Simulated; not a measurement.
# Timings for LiAgF4: PBEsol and r²SCAN

The system is a crystal of composition LiAgF4. A relaxation of cell and atoms at the r²SCAN+rVV10 level (6 atoms, 6×6×6 k mesh) needed 1.9 min, on 2 threads of an Intel Xeon at 2.5 GHz (Skylake/Cascade Lake).

Starting cell: 6 atoms, space group P4/mmm, edges of 3.624, 3.624 and 5.045 Å, angles of 90°, 11.04 Å³ per atom. Relaxation of cell and atoms, computed with an electronic-structure code. Settings: plane waves to 500 eV with PAW; a 6×6×6 k mesh; no spin polarisation. r²SCAN+rVV10 took 1.9 min on 2 threads of an Intel Xeon at 2.5 GHz (Skylake/Cascade Lake). Result: relaxed volume 10.91 Å³/atom, no gap.

Starting cell: 6 atoms, space group P4/mmm, edges of 3.659, 3.659 and 5.266 Å, angles of 90°, 11.75 Å³ per atom. Relaxation of cell and atoms, computed with an electronic-structure code. Further output: fields on a grid. Settings: plane waves to 420 eV with PAW; a 6×6×4 k mesh; no spin polarisation. PBEsol took 90 s on 2 threads of an Intel Xeon at 2.5 GHz (Skylake/Cascade Lake). Result: relaxed volume 11.04 Å³/atom, no gap.

The r²SCAN+rVV10 run was launched with `dft run input.yaml --threads 2 --pin off --max-ram 2211MiB --backend cpu --events-out ev --progress --plain --runs-dir out`.

Times are wall-clock times, each measured once on a shared host, where other jobs can slow it. The times of the program are those of a development build of December 2026. Results belong to these settings; their convergence is not shown here.
